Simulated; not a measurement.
# What PBE and CCSD(T) cost for CH3AgS

CH3AgS has 6 atoms, and is taken here with a charge of +1 and with spin multiplicity 2. A run at the CCSD(T)/def2-QZVPP level (305 basis functions) finished in 14 s, on one NVIDIA H100 GPU and 2 threads of an AMD EPYC 7R13 (Zen 3). Every run below took under a minute.

Neighbour distances: Ag–S 2.31 Å, C–S 1.82 Å, C–H 1.09 Å. Single points, run with an electronic-structure code. Settings: unrestricted; core potential.

| Method | Basis | Energy (hartree) | Correlation energy (hartree) | Wall time | Hardware | Notes |
| --- | --- | --- | --- | --- | --- | --- |
| PBE-D4 | def2-TZVPP (171 functions) | −584.63072 | – | 4.5 s | 2 threads, AMD EPYC 7R13 (Zen 3) |  |
| r²SCAN-D4 | def2-TZVPP (171 functions) | −584.83967 | – | 9.6 s | 2 threads, AMD EPYC 7R13 (Zen 3) |  |
| B3LYP-D4 | def2-TZVPP (171 functions) | −584.92098 | – | 8.5 s | 2 threads, AMD EPYC 7R13 (Zen 3) |  |
| PBE0-D4 | def2-TZVPP (171 functions) | −584.65255 | – | 7.5 s | 2 threads, AMD EPYC 7R13 (Zen 3) |  |
| ωB97M-V | def2-TZVPP (171 functions) | −584.72716 | – | 34 s | 2 threads, AMD EPYC 7R13 (Zen 3) |  |
| B2PLYP | def2-TZVPP (171 functions) | −584.58982 | – | 12 s | 2 threads, AMD EPYC 7R13 (Zen 3) | 6 frozen orbitals |
| CCSD(T) | def2-TZVPP (171 functions) | −584.06880 | −1.00813 | 3.4 s | 1 × NVIDIA H100 + 2 threads, AMD EPYC 7R13 (Zen 3) | 6 frozen orbitals |
| CCSD(T) | def2-QZVPP (305 functions) | −584.18959 | −1.11406 | 14 s | 1 × NVIDIA H100 + 2 threads, AMD EPYC 7R13 (Zen 3) | 6 frozen orbitals |

No ratio to PBE-D4/def2-TZVPP is drawn for the higher levels, because of different hardware or settings or searches for a lower state.

The CCSD(T)/def2-QZVPP run was launched with `dft run in.yaml --threads 2 --pin off --events-out ev --progress --plain --max-ram 20480MiB --backend cuda --devices 0, --max-vram 18GiB`.

Times are wall-clock times, each measured once on a shared host, where other jobs can slow it. Other jobs may have used the GPU too. The program was a development build of December 2026, and later builds may differ in speed. Unless noted, its times include a search for a lower state from other starts. Results belong to these settings; their convergence is not shown here.
